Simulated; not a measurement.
CH6OSi2: results and run times by method

CH6OSi2 has 10 atoms, and is taken here as neutral and with spin multiplicity 1. A run at the RPA@PBE/def2-TZVPP level (230 basis functions) took 13 s, on 2 threads of an Intel Xeon 6975P-C (Granite Rapids). Every run below took under a minute.

Neighbour distances: Si–O 1.60 to 1.67 Å, Si–C 1.86 Å, Si–H 1.49 to 1.50 Å, C–H 1.09 to 1.10 Å. Single points, computed with an electronic-structure code. Hardware for each run: 2 threads of an Intel Xeon 6975P-C (Granite Rapids).

Method     Basis                       Energy (hartree)  Correlation energy (hartree)  HOMO–LUMO gap (eV)  Dipole (D)  Wall time  Notes
LDA        def2-TZVPP (230 functions)  −692.71699        –                             0.86                –           3.0 s
revPBE-D4  def2-TZVPP (230 functions)  −695.83789        –                             0.86                –           4.1 s
B97M-V     def2-TZVPP (230 functions)  −695.80305        –                             0.88                –           16 s
r²SCAN-D4  def2-TZVPP (230 functions)  −695.85577        –                             0.91                2.80        9.5 s      also forces
HSE06-D4   def2-TZVPP (230 functions)  −695.57111        –                             1.21                –           4.0 s
LC-ωPBE    def2-TZVPP (230 functions)  −695.67570        –                             5.00                –           3.5 s
PBE0-D4    def2-TZVPP (230 functions)  −695.58926        –                             1.89                –           4.0 s
B2PLYP     def2-TZVPP (230 functions)  −695.63892        –                             –                   –           9.5 s      12 frozen orbitals
MP2        def2-QZVPP (434 functions)  −694.85094        −0.73192                      –                   –           36 s       12 frozen orbitals
RPA@PBE    def2-TZVPP (230 functions)  −695.19986        −1.15964                      –                   –           13 s       12 frozen orbitals

With matching settings and hardware, PBE0-D4/def2-TZVPP took about 1.3 times as long as LDA/def2-TZVPP, B2PLYP/def2-TZVPP about 3.2 times and RPA@PBE/def2-TZVPP about 4.3 times. No ratio to LDA/def2-TZVPP is drawn for r²SCAN-D4/def2-TZVPP or MP2/def2-QZVPP, since the runs differ in settings.

The RPA@PBE/def2-TZVPP run was launched with:
    dft run in.yaml --threads 2 --pin off --events-out ev --progress --plain --max-ram 4352MiB

Times are wall-clock times, each measured once on a shared host, where other jobs can slow it. The times of the program are those of a development build of December 2026. Unless noted, its times include a search for a lower state from other starts. The results hold for the settings shown, and need not be converged.
